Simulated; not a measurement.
# The cost of calculations on H7O3Br

The system is a periodic cell of composition H7O3Br. A run at the r²SCAN level (22 atoms, 4×4×4 k mesh) took 71 s, on 1 thread of an Arm Neoverse V2. Every run below took under five minutes.

Cell: 22 atoms, space group Cc, edges of 6.668, 6.668 and 6.306 Å, angles of 92.9°, 92.9° and 53.4°, 10.21 Å³ per atom. Single points with forces, stress, populations, fields on a grid and field gradients, computed with an electronic-structure code. Settings: a 4×4×4 k mesh; no spin polarisation. Each run used 1 thread of an Arm Neoverse V2.

| Method | Basis | Gap (eV) | Pressure (GPa) | Largest force (eV/Å) | Wall time |
| --- | --- | --- | --- | --- | --- |
| PBE | PAW, 420 eV | 3.84 | −0.1 | 0.237 | 32 s |
| r²SCAN | PAW, 500 eV | 4.38 | −2.5 | 0.648 | 71 s |

No ratio is drawn from the two times, since the runs differ in settings.

The r²SCAN run was launched with `dft run input.yaml --threads 1 --pin off --max-ram 2560MiB --backend cpu --events-out ev --progress --plain --runs-dir out`.

Times are wall-clock times, each measured once on a shared host, where other jobs can slow it. The times of the program are those of a development build of December 2026. Gaps are read on the k mesh, which can miss the band edges. Results belong to these settings; their convergence is not shown here.
